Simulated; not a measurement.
How long does CCSD(T) take for Ga2N2H6Cl2?

Ga2N2H6Cl2 has 12 atoms, and is taken here as neutral and with spin multiplicity 1. A run at the CCSD(T)/def2-SVP level (158 basis functions) finished in 1.9 min, on 2 threads of an Arm Neoverse V1. Every run below took under five minutes.

Neighbour distances: Ga–Cl 2.17 to 2.46 Å, Ga–N 1.83 to 2.00 Å, Ga–H 1.55 Å, N–H 1.02 Å. Single points, run with an electronic-structure code. Each one ran with 2 threads of an Arm Neoverse V1.

Method   Basis                       Energy (hartree)  Correlation energy (hartree)  Wall time  Notes
MP2      def2-TZVPP (326 functions)  −4879.45660       −1.28187                      25 s       30 frozen orbitals
CCSD(T)  def2-SVP (158 functions)    −4878.34277       −1.11192                      1.9 min    30 frozen orbitals

No cost ratio is given, since the runs differ in settings.

Another geometry was used too. Neighbour distances: Ga–Cl 2.07 to 2.27 Å, Ga–N 1.82 to 2.06 Å, Ga–H 1.53 to 1.54 Å, N–H 1.01 to 1.02 Å. Single point, computed with an electronic-structure code. Settings: def2-SVP (158 functions); no search from other starts. r²SCAN-D4 took 5.4 s on 2 threads of an Arm Neoverse V1. Result: energy −4882.42253 hartree, HOMO–LUMO gap 5.69 eV.

The CCSD(T)/def2-SVP run was launched with:
    dft run input.yaml --threads 2 --pin off --max-ram 6090MiB --events-out events.jsonl --progress --plain --runs-dir runs

Each time is the wall time of a single run on a host shared with other jobs, which makes it rough. The program was a development build of December 2026, and later builds may differ in speed. Unless noted, its times include a search for a lower state from other starts. The results hold for the settings shown, and need not be converged.
